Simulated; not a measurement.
# What HF and r²SCAN cost for GeSiH5OF

GeSiH5OF has 9 atoms, and is taken here as neutral and with spin multiplicity 1. A run at the r²SCAN-D4/def2-SVP level (103 basis functions) finished in 1.6 s, on 1 thread of an Intel Xeon 6975P-C (Granite Rapids). Every run below took under ten seconds.

Neighbour distances include: Si–F 1.59 Å, Si–O 1.63 Å, Ge–H 1.65 Å, Si–H 1.45 Å. No bond of normal length joins SiH3OF and GeH2, which come within 2.29 Å. Single points, run with an electronic-structure code. Each one ran with 1 thread of an Intel Xeon 6975P-C (Granite Rapids).
- r²SCAN-D4 (def2-SVP, 103 functions; no search from other starts): 1.6 s; energy −2544.00364 hartree, HOMO–LUMO gap 3.48 eV
- HF (STO-3G, 42 functions): 0.24 s; energy −2512.08273 hartree

No ratio is drawn from the two times, since the runs differ in settings.

The r²SCAN-D4/def2-SVP run was launched with `dft run input.yaml --threads 1 --pin off --max-ram 2610MiB --events-out events.jsonl --progress --plain --runs-dir runs`.

Times are wall-clock times, each measured once on a host shared with other jobs, which makes it rough. The times of the program are those of a development build of December 2026. Unless noted, its times include a search for a lower state from other starts. The results hold for the settings shown, and need not be converged.
